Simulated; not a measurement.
# Timings for BPNH3S: BLYP, CCSD(T) and more

BPNH3S (SMILES SP1BN1) has 7 atoms, and is taken here as neutral and with spin multiplicity 1. A run at the CCSD(T)/def2-TZVPP level (188 basis functions) took 33 s, on 2 threads of an Intel Xeon 6975P-C (Granite Rapids).

Neighbour distances include: P–S 2.14 Å, P–N 1.76 Å, B–P 1.90 Å, B–N 1.35 Å. Single points, computed with an electronic-structure code. Each one ran with 2 threads of an Intel Xeon 6975P-C (Granite Rapids).

| Method | Basis | Energy (hartree) | Correlation energy (hartree) | HOMO–LUMO gap (eV) | Dipole (D) | Wall time | Notes |
| --- | --- | --- | --- | --- | --- | --- | --- |
| BLYP-D4 | def2-TZVPP (188 functions) | −821.00626 | – | 4.37 | – | 2.1 s |  |
| revPBE-D4 | def2-TZVPP (188 functions) | −820.88492 | – | 4.43 | – | 2.2 s |  |
| B97M-V | def2-TZVPP (188 functions) | −820.83633 | – | 4.98 | – | 7.5 s |  |
| r²SCAN-D4 | def2-TZVPP (188 functions) | −820.92381 | – | 4.91 | 2.41 | 4.6 s | also forces |
| BHLYP-D4 | def2-TZVPP (188 functions) | −820.97677 | – | 8.47 | – | 3.2 s |  |
| HSE06-D4 | def2-TZVPP (188 functions) | −820.64270 | – | 5.70 | – | 3.1 s |  |
| PBE0-D4 | def2-TZVPP (188 functions) | −820.66170 | – | 6.48 | – | 2.6 s |  |
| PBE-QIDH | def2-TZVPP (188 functions) | −820.46712 | – | – | – | 5.5 s | 12 frozen orbitals |
| MP2 | def2-QZVPP (344 functions) | −819.91337 | −0.67554 | – | – | 21 s | 12 frozen orbitals |
| RPA@PBE | def2-TZVPP (188 functions) | −820.20980 | −1.04584 | – | – | 4.7 s | 12 frozen orbitals |
| CCSD(T) | def2-TZVPP (188 functions) | −819.91043 | −0.69761 | – | – | 33 s | 12 frozen orbitals |

With matching settings and hardware, PBE-QIDH/def2-TZVPP took about 2.7 times as long as BLYP-D4/def2-TZVPP, RPA@PBE/def2-TZVPP about 2.3 times and CCSD(T)/def2-TZVPP about 16 times. No ratio to BLYP-D4/def2-TZVPP is drawn for r²SCAN-D4/def2-TZVPP or MP2/def2-QZVPP, since the runs differ in settings.

The CCSD(T)/def2-TZVPP run was launched with `dft run in.yaml --threads 2 --pin off --events-out ev --progress --plain --max-ram 4352MiB`.

Each time is the wall time of a single run on a shared host, where other jobs can slow it. The times of the program are those of a development build of December 2026. Unless noted, its times include a search for a lower state from other starts. The results hold for the settings shown, and need not be converged.
